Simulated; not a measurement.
# ZnNH2Br: results and run times by method

ZnNH2Br (SMILES [NH2][Zn][Br]) has 5 atoms, and is taken here as neutral and with spin multiplicity 1. A run at the MP2/def2-SVPD level (111 basis functions) finished in 9.3 s, on 1 thread of an Arm Neoverse V1. Every run below took under a minute.

Neighbour distances: Zn–Br 2.23 Å, Zn–N 1.82 Å, N–H 1.01 Å. Single points, run with an electronic-structure code. Each run used 1 thread of an Arm Neoverse V1.

| Method | Basis | Energy (hartree) | Correlation energy (hartree) | HOMO–LUMO gap (eV) | Wall time | Notes |
| --- | --- | --- | --- | --- | --- | --- |
| PBE | def2-SVPD (111 functions) | −4408.25330 | – | 4.13 | 13 s |  |
| SVWN5 | def2-SVPD (111 functions) | −4402.08983 | – | 4.11 | 7.8 s |  |
| HF | def2-SVPD (111 functions) | −4405.31681 | – | 11.99 | 7.8 s |  |
| B3LYP | 6-31G* (90 functions) | −4409.01935 | – | 5.70 | 12 s |  |
| MP2 | def2-SVPD (111 functions) | −4406.12242 | −0.80561 | – | 9.3 s | 15 frozen orbitals |

At the same numerical settings on the same kind of machine, MP2/def2-SVPD took about 0.71 times as long as PBE/def2-SVPD. A ratio under one can come from fewer iterations or a quieter host. No ratio to PBE/def2-SVPD is drawn for B3LYP/6-31G*, since the runs differ in settings.

The MP2/def2-SVPD run was launched with `dft run run.yaml --threads 1 --pin off --max-ram 2610MiB --events-out events.jsonl --progress --plain --runs-dir runs`.

Each time is the wall time of a single run on a host shared with other jobs, which makes it rough. The times of the program are those of a development build of December 2026. Unless noted, its times include a search for a lower state from other starts. The results hold for the settings shown, and need not be converged.
